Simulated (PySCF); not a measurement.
# What HF and CCSD(T) cost for CH4P

CH4P (SMILES [CH-]=[PH3]) has 6 atoms, and is taken here with a charge of −1 and with spin multiplicity 1. A run at the CCSD(T)/ma-def2-TZVP level (100 basis functions) finished in 31 s in PySCF, on 1 thread of an Arm Neoverse N1.

Neighbour distances: C–P 1.65 Å, P–H 1.43 to 1.50 Å, C–H 1.11 Å. Single points, computed with PySCF 2.14.0 (with in-house routines). Settings: ma-def2-TZVP (100 functions). Each run used 1 thread of an Arm Neoverse N1.

| Method | Energy (hartree) | Correlation energy (hartree) | HOMO–LUMO gap (eV) | Wall time | Notes |
| --- | --- | --- | --- | --- | --- |
| HF | −380.79195 | – | 5.65 | 0.57 s | density fitting |
| ωB97X-D3(BJ) | −381.80245 | – | 5.68 | 2.3 s | density fitting |
| MP2 | −381.14865 | −0.35667 | – | 2.3 s | 6 frozen orbitals |
| CCSD(T) | −381.19499 | −0.40301 | – | 31 s | 6 frozen orbitals |

No ratio to HF is drawn for ωB97X-D3(BJ), MP2 or CCSD(T), because of different settings or a very short run. MP2 gives 89 % of the correlation energy of CCSD(T).

Each time is the wall time of a single run on a shared host, where other jobs can slow it. Results belong to these settings; their convergence is not shown here.
